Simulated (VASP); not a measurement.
BaSrWMnO6: results and run times by method

The system is a crystal of composition BaSrWMnO6. A run at the r²SCAN level (10 atoms, 6×6×6 k mesh) needed 21 min in VASP, with 1 MPI rank on an AMD EPYC (Zen 5).

Cell: 10 atoms, space group F-43m, edges of 5.840 Å, angles of 60°, 14.09 Å³ per atom. Single points with forces, stress and populations, computed with VASP 6.6.1. Settings: a 6×6×6 k mesh; spin-polarised.

Method  Basis                                       Gap (eV)  Pressure (GPa)  Largest force (eV/Å)  Net moment (μB)  Wall time  Hardware                      Notes
PBEsol  PAW (Ba_sv, Mn_pv, O, Sr_sv, W_sv), 600 eV  0.21      −8.2            0.297                 5.00             6.2 min    1 MPI rank, Intel Xeon
r²SCAN  PAW (Ba_sv, Mn_pv, O, Sr_sv, W_sv), 660 eV  0.91      −6.6            0.470                 5.00             21 min     1 MPI rank, AMD EPYC (Zen 5)  also fields on a grid

No cost ratio is given, since the runs differ in hardware and settings. The time of r²SCAN includes a first step with PBE, which took 6.1 min.

Each step of the r²SCAN run was launched with:
    mpirun -np 1 vasp_std > vasp.out

Each time is the wall time of a single run on a host shared with other jobs, which makes it rough. Gaps are read on the k mesh, which can miss the band edges. Results belong to these settings; their convergence is not shown here.
